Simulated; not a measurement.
# How long does B3LYP take for HfHCl3F?

HfHCl3F has 6 atoms, and is taken here as neutral and with spin multiplicity 2. A geometry optimisation at the B3LYP-D4/def2-SVP level (105 basis functions) finished in 25 s, on 4 threads of an Arm Neoverse V2. Every run below took under a minute.

Neighbour distances at the start: Hf–Cl 2.34 Å, Hf–F 1.94 Å. No bond of normal length joins HfCl3F and H, which come within 2.13 Å. Geometry optimisation, run with an electronic-structure code. Settings: def2-SVP (105 functions); unrestricted; core potential. B3LYP-D4 took 25 s on 4 threads of an Arm Neoverse V2. Result: energy −1528.85146 hartree, dipole 0.12 D.

Neighbour distances at the start: Hf–Cl 2.36 Å, Hf–F 1.94 Å. No bond of normal length joins HfCl3F and H, which come within 2.13 Å. Geometry optimisation, computed with an electronic-structure code. Settings: def2-SVP (105 functions); unrestricted; core potential. HF took 26 s on 2 threads of an Arm Neoverse V2. Result: energy −1525.74082 hartree, dipole 0.11 D.

The B3LYP-D4 run was launched with `dft run input.yaml --threads 4 --pin off --max-ram 5120MiB --backend cpu --events-out ev --progress --plain --runs-dir out`.

Times are wall-clock times, each measured once on a shared host, where other jobs can slow it. The program was a development build of December 2026, and later builds may differ in speed. Unless noted, its times include a search for a lower state from other starts. Results belong to these settings; their convergence is not shown here.
